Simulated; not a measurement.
# What PBE and r²SCAN cost for YbRh2

The system is a periodic cell of composition YbRh2. A run at the r²SCAN level (24 atoms, 3×3×3 k mesh) took 11 s, on 8 threads of an Intel Xeon Platinum 8488C (Sapphire Rapids).

Cell: 24 atoms, space group Fd-3m, edges of 7.524 Å, angles of 90°, 17.75 Å³ per atom. Single point with forces, stress and fields on a grid, computed with an electronic-structure code. Settings: plane waves to 420 eV with PAW; a 3×3×3 k mesh; no spin polarisation. PBE took 10 s on 8 threads of an Arm Neoverse V1. Result: no gap, pressure 0.1 GPa.

Another cell: 24 atoms, space group Fd-3m, edges of 7.458 Å, angles of 90°, 17.28 Å³ per atom. Single point with forces and stress, computed with an electronic-structure code. Settings: plane waves to 500 eV with PAW; a 3×3×3 k mesh; no spin polarisation. r²SCAN took 11 s on 8 threads of an Intel Xeon Platinum 8488C (Sapphire Rapids). Result: no gap, pressure 0.1 GPa.

The r²SCAN run was launched with `dft run input.yaml --threads 8 --pin off --max-ram 14336MiB --backend cpu --events-out ev --progress --plain --runs-dir out`.

Each time is the wall time of a single run on a shared host, where other jobs can slow it. The program was a development build of December 2026, and later builds may differ in speed. The results hold for the settings shown, and need not be converged.
